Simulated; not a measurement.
What PBE and CCSDT(Q) cost for HfF

HfF has 2 atoms, and is taken here with a charge of +1 and with spin multiplicity 3, which need not be its ground state. A run at the CCSDT(Q)/def2-TZVPP level (87 basis functions) took 44 s, on one NVIDIA H100 GPU and 2 threads of an AMD EPYC 7R13 (Zen 3).

Neighbour distances: Hf–F 1.86 Å. Single points, run with an electronic-structure code. Settings: core potential.

Method          Basis                       Energy (hartree)  Correlation energy (hartree)  Wall time  Hardware                                            Notes
PBE             def2-SVP (46 functions)     −147.40795        –                             6.0 s      1 thread, Arm Neoverse V1                           unrestricted
revPBE          def2-SVP (46 functions)     −147.50436        –                             6.5 s      1 thread, Arm Neoverse V1                           unrestricted
r²SCAN          def2-SVP (46 functions)     −147.46335        –                             12 s       1 thread, Arm Neoverse V1                           unrestricted; also forces
HF              def2-SVP (46 functions)     −146.59846        –                             1.0 s      1 thread, Arm Neoverse V1                           unrestricted
B3LYP           def2-SVP (46 functions)     −147.49688        –                             7.0 s      1 thread, Arm Neoverse V1                           unrestricted
CAM-B3LYP       def2-SVP (46 functions)     −147.41144        –                             6.0 s      1 thread, Arm Neoverse V1                           unrestricted
PBE0            def2-SVP (46 functions)     −147.37221        –                             7.5 s      1 thread, Arm Neoverse V1                           unrestricted; also forces
B2PLYP          def2-SVP (46 functions)     −147.24251        –                             8.0 s      1 thread, Arm Neoverse V1                           5 frozen orbitals; unrestricted
RPA@PBE         def2-SVP (46 functions)     −146.93084        −0.36423                      8.5 s      1 thread, Arm Neoverse V1                           5 frozen orbitals; unrestricted
SC-NEVPT2(2,8)  def2-SVP (46 functions)     −146.82221        –                             11 s       1 thread, Arm Neoverse V1                           frozen core; restricted open-shell
CCSD(T)         def2-SVP (46 functions)     −146.83085        −0.23239                      9.0 s      1 thread, Arm Neoverse V1                           5 frozen orbitals; unrestricted; also forces
CCSD(T)         def2-QZVPP (138 functions)  −147.07526        −0.33015                      51 s       1 × NVIDIA H100 + 2 threads, AMD EPYC 7R13 (Zen 3)  5 frozen orbitals; unrestricted
CCSDT(Q)        def2-SVP (46 functions)     −146.83176        −0.23330                      30 s       1 thread, Arm Neoverse V1                           5 frozen orbitals; unrestricted

No ratio to PBE/def2-SVP is drawn for the higher levels, because of different hardware or settings or searches for a lower state. CCSDT(Q)/def2-SVP lies 0.91 millihartree below CCSD(T)/def2-SVP.

Another geometry was used too. Neighbour distances: Hf–F 1.89 Å. Single points, computed with an electronic-structure code. Settings: core potential.

Method    Basis                      Energy (hartree)  Correlation energy (hartree)  Wall time  Hardware                                            Notes
PBE       def2-SVP (46 functions)    −147.40647        –                             6.5 s      1 thread, Arm Neoverse V1                           unrestricted
MP2       def2-SVP (46 functions)    −146.93089        −0.33622                      2.0 s      1 thread, Arm Neoverse V1                           1 frozen orbital; restricted open-shell; also forces
CCSDT(Q)  def2-TZVPP (87 functions)  −147.04275        −0.30553                      44 s       1 × NVIDIA H100 + 2 threads, AMD EPYC 7R13 (Zen 3)  5 frozen orbitals; unrestricted

No ratio to PBE/def2-SVP is drawn for MP2/def2-SVP or CCSDT(Q)/def2-TZVPP, since the runs differ in hardware or settings.

The CCSDT(Q)/def2-TZVPP run was launched with:
    dft run in.yaml --threads 2 --pin off --events-out ev --progress --plain --max-ram 24576MiB --backend cuda --devices 0, --max-vram 18GiB

Times are wall-clock times, each measured once on a host shared with other jobs, which makes it rough. Other jobs may have used the GPU too. The program was a development build of December 2026, and later builds may differ in speed. Unless noted, its times include a search for a lower state from other starts. The results hold for the settings shown, and need not be converged.
